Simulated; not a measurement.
# Si3Bi2Te2: results and run times by method

The system is a crystal of composition Si3Bi2Te2. A run at the r²SCAN level (7 atoms, 6×6×6 k mesh) finished in 49 s, on 1 thread of an Intel Xeon Platinum 8488C (Sapphire Rapids).

Cell: 7 atoms, space group R3m, edges of 6.663 Å, angles of 54.3°, 25.89 Å³ per atom. Single points with forces and stress, run with an electronic-structure code. Settings: a 6×6×6 k mesh; no spin polarisation. Each run used 1 thread of an Intel Xeon Platinum 8488C (Sapphire Rapids).

| Method | Basis | Gap (eV) | Pressure (GPa) | Largest force (eV/Å) | Wall time | Notes |
| --- | --- | --- | --- | --- | --- | --- |
| PBE | PAW, 420 eV | none | 0.0 | 0.003 | 2.5 min | also bands on a path, DOS, Bader charges and populations |
| r²SCAN | PAW, 500 eV | none | −0.6 | 0.380 | 49 s |  |

No ratio is drawn from the two times, since the runs differ in settings.

The r²SCAN run was launched with `dft run input.yaml --threads 1 --pin off --max-ram 2560MiB --backend cpu --events-out ev --progress --plain --runs-dir out`.

Times are wall-clock times, each measured once on a host shared with other jobs, which makes it rough. The program was a development build of December 2026, and later builds may differ in speed. Results belong to these settings; their convergence is not shown here.
